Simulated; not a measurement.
# Timings for Ta23O59F: PBEsol, HSE06 and more

The system is a supercell of composition Ta23O59F with a charge of −3 per cell. A run at the HSE06 level (83 atoms, 1×1×1 k mesh) needed 72 s, on one NVIDIA H100 GPU and 4 threads of an AMD EPYC 7R13 (Zen 3), building on an earlier run.

Cell: 83 atoms, edges of 13.272, 13.272 and 10.709 Å, angles of 90°, 90° and 50.9°, 17.63 Å³ per atom. Single points with forces, computed with an electronic-structure code. Settings: a 1×1×1 k mesh; spin-polarised; total moment held. Hardware for each run: one NVIDIA H100 GPU and 4 threads of an AMD EPYC 7R13 (Zen 3).

| Method | Basis | Gap (eV) | Largest force (eV/Å) | Net moment (μB) | Wall time | Notes |
| --- | --- | --- | --- | --- | --- | --- |
| PBEsol | PAW (an earlier set), 420 eV | 0.37 | 0.029 | 1.00 | 4.9 s | started from an earlier run |
| r²SCAN | PAW (an earlier set), 500 eV | 0.73 | 1.425 | 1.00 | 8.0 s |  |
| HSE06 | PAW (an earlier set), 420 eV | 1.78 | 2.602 | 1.00 | 72 s | started from an earlier run; also populations, field gradients and analysis of states |

No ratio to PBEsol is drawn for r²SCAN or HSE06, since the runs differ in settings. The gap is 1.41 eV wider with HSE06 than with PBEsol.

Times are wall-clock times, each measured once on a shared host, where other jobs can slow it. Other jobs may have used the GPU too. The times of the program are those of a development build of December 2026. With spin, its times can include a search for a lower state. Gaps lie between the cell's highest filled and lowest empty level on the k mesh. The results hold for the settings shown, and need not be converged.
